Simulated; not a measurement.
# Cd17S16 at 2 levels of theory: results, times and hardware

The system is a supercell of composition Cd17S16 with a charge of +1 per cell. A run at the HSE06 level (33 atoms, 1×1×1 shifted k mesh) took 31 s, on one NVIDIA H100 GPU and 4 threads of an AMD EPYC 7R13 (Zen 3). Every run below took under five minutes.

Cell: 33 atoms, edges of 8.247, 8.247 and 13.421 Å, angles of 90°, 90° and 120°, 23.96 Å³ per atom. Single points with forces, populations and analysis of states, run with an electronic-structure code. Settings: a 1×1×1 shifted k mesh; spin-polarised; symmetry off.
- r²SCAN (plane waves to 500 eV with PAW): 94 s on 4 threads of an AMD EPYC 7R13 (Zen 3); gap 0.51 eV, largest force 0.055 eV/Å, net moment 1.00 μB
- HSE06 (plane waves to 420 eV with PAW): 31 s on one NVIDIA H100 GPU and 4 threads of an AMD EPYC 7R13 (Zen 3); largest force 0.125 eV/Å

No cost ratio is given, since the runs differ in hardware and settings. At one k point in this cell, the results of HSE06 may be off.

The HSE06 run was launched with `dft run in.yaml --threads 4 --pin off --max-ram 61750MiB --runs-dir r --events-out ev --progress --plain --backend cuda --devices 0, --max-vram 37GiB`.

Each time is the wall time of a single run on a shared host, where other jobs can slow it. Other jobs may have used the GPU too. The times of the program are those of a development build of December 2026. With spin, its times can include a search for a lower state. Gaps lie between the cell's highest filled and lowest empty level on the k mesh. The 1×1×1 mesh is coarse, and a denser one would cost more. The results hold for the settings shown, and need not be converged.
